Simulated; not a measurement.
# What PBE and PBE0 cost for C2H12B9

C2H12B9 has 23 atoms, and is taken here as neutral and with spin multiplicity 2. A run at the PBE0-D4/def2-SVP level (214 basis functions) needed 24 s, on 4 threads of an Arm Neoverse N1. Every run below took under a minute.

Neighbour distances include: C–C 1.55 Å, B–C 1.62 to 1.72 Å, B–B 1.76 to 1.86 Å, C–H 1.09 Å. Single points, run with an electronic-structure code. Settings: def2-SVP (214 functions); unrestricted; no search from other starts. Each one ran with 4 threads of an Arm Neoverse N1.

| Method | Energy (hartree) | Wall time | Notes |
| --- | --- | --- | --- |
| PBE-D4 | −306.48019 | 12 s | started from an earlier run |
| PBE0-D4 | −306.56454 | 24 s |  |
| r²SCANh-D4 | −306.74318 | 34 s | started from an earlier run |

No ratio to PBE-D4 is drawn for PBE0-D4 or r²SCANh-D4, because of different settings or a start from an earlier run.

The PBE0-D4 run was launched with `dft run in.yaml --threads 4 --pin off --events-out ev --progress --plain --max-ram 6963MiB`.

Each time is the wall time of a single run on a host shared with other jobs, which makes it rough. The program was a development build of December 2026, and later builds may differ in speed. Results belong to these settings; their convergence is not shown here.
